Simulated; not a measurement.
# The cost of calculations on B4P4H14

B4P4H14 has 22 atoms, and is taken here as neutral and with spin multiplicity 3, which need not be its ground state. A run at the PBE0-D4/def2-TZVP level (356 basis functions) needed 65 s, on 4 threads of an Arm Neoverse V2.

Neighbour distances: B–P 1.96 to 1.97 Å, P–H 1.43 Å, B–H 1.22 Å. Single points, computed with an electronic-structure code. Settings: def2-TZVP (356 functions); unrestricted; no search from other starts. Each run used 4 threads of an Arm Neoverse V2.
- PBE-D4 (started from an earlier run): 45 s; energy −1472.40467 hartree
- PBE0-D4: 65 s; energy −1472.54669 hartree

No ratio is drawn from the two times, since the runs differ in settings.

The PBE0-D4 run was launched with `dft run in.yaml --threads 4 --pin off --events-out ev --progress --plain --max-ram 4787MiB`.

Times are wall-clock times, each measured once on a shared host, where other jobs can slow it. The program was a development build of December 2026, and later builds may differ in speed. The results hold for the settings shown, and need not be converged.
